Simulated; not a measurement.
# The cost of calculations on ZnIn31As32

The system is a supercell of composition ZnIn31As32 with a charge of −1 per cell. A run at the HSE06 level (64 atoms, 1×1×1 shifted k mesh) needed 79 s, on one NVIDIA GB300 GPU and 8 threads of an Arm Neoverse V2.

Cell: 64 atoms, edges of 12.175 Å, angles of 90°, 28.20 Å³ per atom. Single point with forces, populations and analysis of states, computed with an electronic-structure code. Settings: plane waves to 420 eV with PAW; a 1×1×1 shifted k mesh; no spin polarisation; symmetry off. HSE06 took 79 s on one NVIDIA GB300 GPU and 8 threads of an Arm Neoverse V2. Result: largest force 0.218 eV/Å.

At one k point in this cell, the results of HSE06 may be off.

Starting cell: 64 atoms, edges of 12.175 Å, angles of 90°, 28.20 Å³ per atom. Its atoms' positions may differ from those above. Relaxation of the atoms, computed with an electronic-structure code. Further output: populations. Settings: plane waves to 420 eV with PAW; a 1×1×1 shifted k mesh; no spin polarisation; symmetry off. PBEsol took 8.3 s on one NVIDIA GB300 GPU and 8 threads of an Arm Neoverse V2. Result: gap 1.07 eV.

The HSE06 run was launched with `dft run in.yaml --threads 8 --pin off --max-ram 118750MiB --runs-dir r --events-out ev --progress --plain --backend cuda --devices 0,`.

Times are wall-clock times, each measured once on a shared host, where other jobs can slow it. Other jobs may have used the GPU too. The times of the program are those of a development build of December 2026. Gaps lie between the cell's highest filled and lowest empty level on the k mesh. The results hold for the settings shown, and need not be converged.
